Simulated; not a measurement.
C3H3ClO at 2 levels of theory: results, times and hardware

C3H3ClO has 8 atoms, and is taken here with a charge of −1 and with spin multiplicity 2. A run at the B2PLYP/aug-cc-pVDZ level (146 basis functions) needed 29 s, on 2 threads of an Arm Neoverse V2. Every run below took under a minute.

Neighbour distances: C–Cl 1.73 Å, C–O 1.16 Å, C–C 1.31 to 1.49 Å, C–H 1.09 Å. Single point with forces, computed with an electronic-structure code. Settings: aug-cc-pVDZ (146 functions); unrestricted; density fitting. B2PLYP (9 frozen orbitals) took 29 s on 2 threads of an Arm Neoverse V2. Result: energy −651.19488 hartree.

Another geometry was used too. Neighbour distances: C–Cl 1.82 Å, C–O 1.22 Å, C–C 1.38 to 1.56 Å, C–H 1.15 Å. The geometry need not be a minimum. Single point, run with an electronic-structure code. Settings: x2c-TZVPPall (208 functions); unrestricted. r²SCAN took 27 s on 2 threads of an Arm Neoverse V2. Result: energy −652.96756 hartree.

The B2PLYP/aug-cc-pVDZ run was launched with:
    dft run in.yaml --threads 2 --pin off --events-out ev --progress --plain --max-ram 4352MiB

Times are wall-clock times, each measured once on a shared host, where other jobs can slow it. The program was a development build of December 2026, and later builds may differ in speed. Unless noted, its times include a search for a lower state from other starts. The results hold for the settings shown, and need not be converged.
